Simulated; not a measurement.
# CH4FGeO: results and run times by method

CH4FGeO (SMILES O[CH2][GeH][F]) has 8 atoms, and is taken here as neutral and with spin multiplicity 2. A run at the CCSD(T)/def2-SVP level (94 basis functions) finished in 34 s, on 2 threads of an Arm Neoverse V1. Every run below took under a minute.

Neighbour distances include: Ge–F 1.78 Å, Ge–C 2.03 Å, C–O 1.40 Å, Ge–H 1.57 Å. Single points, run with an electronic-structure code. Settings: unrestricted. Each one ran with 2 threads of an Arm Neoverse V1.

| Method | Basis | Energy (hartree) | Correlation energy (hartree) | Wall time | Notes |
| --- | --- | --- | --- | --- | --- |
| MP2 | def2-TZVPP (197 functions) | −2290.84586 | −0.90028 | 7.2 s | 12 frozen orbitals |
| CCSD(T) | def2-SVP (94 functions) | −2290.17801 | −0.76675 | 34 s | 12 frozen orbitals |

No cost ratio is given, since the runs differ in settings.

Another geometry was used too. Neighbour distances include: Ge–F 1.80 Å, Ge–C 2.15 Å, C–O 1.38 Å, Ge–H 1.64 Å. Single point, run with an electronic-structure code. Settings: def2-SVP (94 functions); unrestricted; no search from other starts. r²SCAN-D4 took 3.3 s on 2 threads of an Arm Neoverse V1. Result: energy −2292.01170 hartree.

The CCSD(T)/def2-SVP run was launched with `dft run input.yaml --threads 2 --pin off --max-ram 4350MiB --events-out events.jsonl --progress --plain --runs-dir runs`.

Times are wall-clock times, each measured once on a host shared with other jobs, which makes it rough. The program was a development build of December 2026, and later builds may differ in speed. Unless noted, its times include a search for a lower state from other starts. The results hold for the settings shown, and need not be converged.
